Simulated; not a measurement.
# How long does PBE0 take for WH2SO3?

WH2SO3 has 7 atoms, and is taken here with a charge of −1 and with spin multiplicity 2. A run at the PBE0/def2-TZVPD level (227 basis functions) finished in 14 s, on 2 threads of an Arm Neoverse V1. Every run below took under a minute.

Neighbour distances: W–S 2.14 Å, W–O 1.70 to 1.88 Å, O–H 0.96 Å. Single point, computed with an electronic-structure code. Settings: def2-TZVPD (227 functions); unrestricted; no search from other starts; core potential. PBE0 took 14 s on 2 threads of an Arm Neoverse V1. Result: energy −692.11118 hartree.

Neighbour distances: W–S 2.14 Å, W–O 1.70 to 1.88 Å, O–H 0.96 Å. Single point with forces, computed with an electronic-structure code. Settings: def2-TZVP (182 functions); unrestricted; core potential. BLYP-D3(BJ) took 7.0 s on 4 threads of an Arm Neoverse V1. Result: energy −692.47398 hartree.

The PBE0/def2-TZVPD run was launched with `dft run input.yaml --threads 2 --pin off --max-ram 5220MiB --events-out events.jsonl --progress --plain --runs-dir runs`.

Each time is the wall time of a single run on a shared host, where other jobs can slow it. The times of the program are those of a development build of December 2026. Unless noted, its times include a search for a lower state from other starts. Results belong to these settings; their convergence is not shown here.
